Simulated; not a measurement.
# C4H9ClGaN at 4 levels of theory: results, times and hardware

C4H9ClGaN (SMILES CC#[N+][GaH-]([Cl])[CH2]C) has 16 atoms, and is taken here as neutral and with spin multiplicity 1. A run at the CCSD(T)/def2-SVP level (165 basis functions) took 59 s, on 4 threads of an Arm Neoverse V1.

Neighbour distances include: Ga–Cl 2.21 Å, Ga–N 2.15 Å, Ga–C 1.98 Å, C–N 1.15 Å. Single points, computed with an electronic-structure code. Each one ran with 4 threads of an Arm Neoverse V1.

| Method | Basis | Energy (hartree) | Correlation energy (hartree) | HOMO–LUMO gap (eV) | Dipole (D) | Wall time | Notes |
| --- | --- | --- | --- | --- | --- | --- | --- |
| PBE0 | def2-SVPD (237 functions) | −2596.51335 | – | 6.13 | 7.93 | 8.4 s | also forces |
| MP2 | def2-TZVPP (371 functions) | −2595.36732 | −1.29606 | – | – | 13 s | 19 frozen orbitals |
| CCSD(T) | def2-SVP (165 functions) | −2594.58889 | −1.15941 | – | – | 59 s | 19 frozen orbitals |

No ratio to PBE0/def2-SVPD is drawn for MP2/def2-TZVPP or CCSD(T)/def2-SVP, since the runs differ in settings.

Another geometry was used too. Neighbour distances include: Ga–Cl 2.11 Å, Ga–N 2.16 Å, Ga–C 2.04 Å, C–N 1.15 Å. Single point, computed with an electronic-structure code. Settings: def2-SVP (165 functions); no search from other starts. r²SCAN-D4 took 2.5 s on 4 threads of an Arm Neoverse V1. Result: energy −2596.98431 hartree.

The CCSD(T)/def2-SVP run was launched with `dft run input.yaml --threads 4 --pin off --max-ram 7830MiB --events-out events.jsonl --progress --plain --runs-dir runs`.

Times are wall-clock times, each measured once on a host shared with other jobs, which makes it rough. The times of the program are those of a development build of December 2026. Unless noted, its times include a search for a lower state from other starts. The results hold for the settings shown, and need not be converged.
